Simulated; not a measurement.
# B2S2 at 4 levels of theory: results, times and hardware

The system is a slab of composition B2S2. A run at the HSE06 level (4 atoms, 6×6×1 k mesh) finished in 32 s, on 4 threads of an Arm Neoverse V1.

Cell: 4 atoms, edges of 3.039, 3.039 and 30.254 Å, angles of 90°, 90° and 120°. Single points with forces and stress, computed with an electronic-structure code. Settings: no spin polarisation. Each one ran with 4 threads of an Arm Neoverse V1.
- PBE (plane waves to 420 eV with PAW; 12×12×1 mesh; also bands on a path and fields on a grid): 4.1 s; gap 2.80 eV, largest force 0.111 eV/Å
- PBEsol (plane waves to 420 eV with PAW; 6×6×1 mesh): 1.1 s; gap 2.70 eV, largest force 0.041 eV/Å
- r²SCAN (plane waves to 500 eV with PAW; 12×12×1 mesh; also bands on a path): 8.2 s; gap 3.12 eV, largest force 0.000 eV/Å
- HSE06 (plane waves to 420 eV with PAW; 6×6×1 mesh): 32 s; gap 3.86 eV, largest force 0.177 eV/Å

On like hardware and at like settings, HSE06 took about 29 times as long as PBEsol. No ratio to PBEsol is drawn for r²SCAN, since the runs differ in settings. From PBEsol to HSE06 the gap goes from 2.70 to 3.86 eV.

The HSE06 run was launched with `dft run input.yaml --threads 4 --pin off --max-ram 4608MiB --backend cpu --events-out ev --progress --plain --runs-dir out`.

Times are wall-clock times, each measured once on a shared host, where other jobs can slow it. The times of the program are those of a development build of December 2026. Gaps lie between the cell's highest filled and lowest empty level on the k mesh. The results hold for the settings shown, and need not be converged.
